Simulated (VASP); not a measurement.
# Timings for K3HS2O8: PBE and r²SCAN

The system is a periodic cell of composition K3HS2O8. A run at the r²SCAN level (28 atoms, 4×4×2 k mesh) took 5.0 min in VASP, on one NVIDIA H100 GPU and 4 MPI ranks on an AMD EPYC 7R13 (Zen 3). Every run below took under ten minutes.

Cell: 28 atoms, space group C2/c, edges of 7.880, 7.880 and 9.778 Å, angles of 102.2°, 102.2° and 42.3°, 14.21 Å³ per atom. Single points with forces, stress and field gradients, computed with VASP 6.6.1. Settings: a 4×4×2 k mesh; no spin polarisation.

| Method | Basis | Gap (eV) | Pressure (GPa) | Largest force (eV/Å) | Wall time | Hardware |
| --- | --- | --- | --- | --- | --- | --- |
| PBE | PAW (H, K_sv, O, S), 520 eV | 5.64 | 1.2 | 0.221 | 4.8 min | 1 × NVIDIA H100 + 1 MPI rank, AMD EPYC 7R13 (Zen 3) |
| r²SCAN | PAW (H, K_sv, O, S), 580 eV | 6.32 | −3.1 | 0.932 | 5.0 min | 1 × NVIDIA H100 + 4 MPI ranks, AMD EPYC 7R13 (Zen 3) |

No ratio is drawn from the two times, since the runs differ in hardware and settings. The time of r²SCAN includes a first step with PBE, which took 2.2 min. A busy host probably lengthened the runs of PBE and r²SCAN.

Each step of the r²SCAN run was launched with `mpirun -np 4 vasp_std > vasp.out`.

Each time is the wall time of a single run on a shared host, where other jobs can slow it. Other jobs may have used the GPU too. Gaps are read on the k mesh, which can miss the band edges. Results belong to these settings; their convergence is not shown here.
